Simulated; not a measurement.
# Timings for CdTe2: PBE and r²SCAN

The system is a crystal of composition CdTe2. A run at the r²SCAN level (6 atoms, 6×4×8 k mesh) finished in 68 s, on 1 thread of an Arm Neoverse V2. Every run below took under five minutes.

Cell: 6 atoms, space group Pnnm, edges of 5.911, 7.370 and 4.567 Å, angles of 90°, 33.16 Å³ per atom. Single points with forces and stress, computed with an electronic-structure code. Settings: a 6×4×8 k mesh; no spin polarisation. Hardware for each run: 1 thread of an Arm Neoverse V2.
- PBE (plane waves to 420 eV with PAW; also bands on a path, DOS, Bader charges, populations and fields on a grid): 2.9 min; no gap, pressure 0.0 GPa, largest force 0.003 eV/Å
- r²SCAN (plane waves to 500 eV with PAW): 68 s; gap 0.10 eV, pressure −1.0 GPa, largest force 0.159 eV/Å

No cost ratio is given, since the runs differ in settings.

The r²SCAN run was launched with `dft run input.yaml --threads 1 --pin off --max-ram 2560MiB --backend cpu --events-out ev --progress --plain --runs-dir out`.

Times are wall-clock times, each measured once on a shared host, where other jobs can slow it. The program was a development build of December 2026, and later builds may differ in speed. Gaps are read on the k mesh, which can miss the band edges. The results hold for the settings shown, and need not be converged.
